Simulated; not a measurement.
Si3H7SBr at 3 levels of theory: results, times and hardware

Si3H7SBr (SMILES [SiH3][SiH](Br)[SiH2]S) has 12 atoms, and is taken here as neutral and with spin multiplicity 1. A run at the CCSD(T)/def2-SVP level (139 basis functions) finished in 13 s, on 2 threads of an Intel Xeon 6975P-C (Granite Rapids). Every run below took under a minute.

Neighbour distances include: Si–Br 2.26 Å, Si–S 2.18 Å, Si–Si 2.35 Å, S–H 1.36 Å. Single points, computed with an electronic-structure code. Each run used 2 threads of an Intel Xeon 6975P-C (Granite Rapids).

Method   Basis                       Energy (hartree)  Correlation energy (hartree)  Wall time  Notes
MP2      def2-TZVPP (314 functions)  −3841.76509       −0.82430                      9.3 s      29 frozen orbitals
CCSD(T)  def2-SVP (139 functions)    −3840.92738       −0.75132                      13 s       29 frozen orbitals

No cost ratio is given, since the runs differ in settings.

Another geometry was used too. Neighbour distances include: Si–Br 2.27 Å, Si–S 2.16 Å, Si–Si 2.32 to 2.33 Å, S–H 1.32 Å. Single point, computed with an electronic-structure code. Settings: def2-SVP (139 functions); no search from other starts. r²SCAN-D4 took 1.6 s on 2 threads of an Intel Xeon 6975P-C (Granite Rapids). Result: energy −3844.27542 hartree, HOMO–LUMO gap 4.47 eV.

The CCSD(T)/def2-SVP run was launched with:
    dft run input.yaml --threads 2 --pin off --max-ram 5220MiB --events-out events.jsonl --progress --plain --runs-dir runs

Times are wall-clock times, each measured once on a host shared with other jobs, which makes it rough. The program was a development build of December 2026, and later builds may differ in speed. Unless noted, its times include a search for a lower state from other starts. Results belong to these settings; their convergence is not shown here.
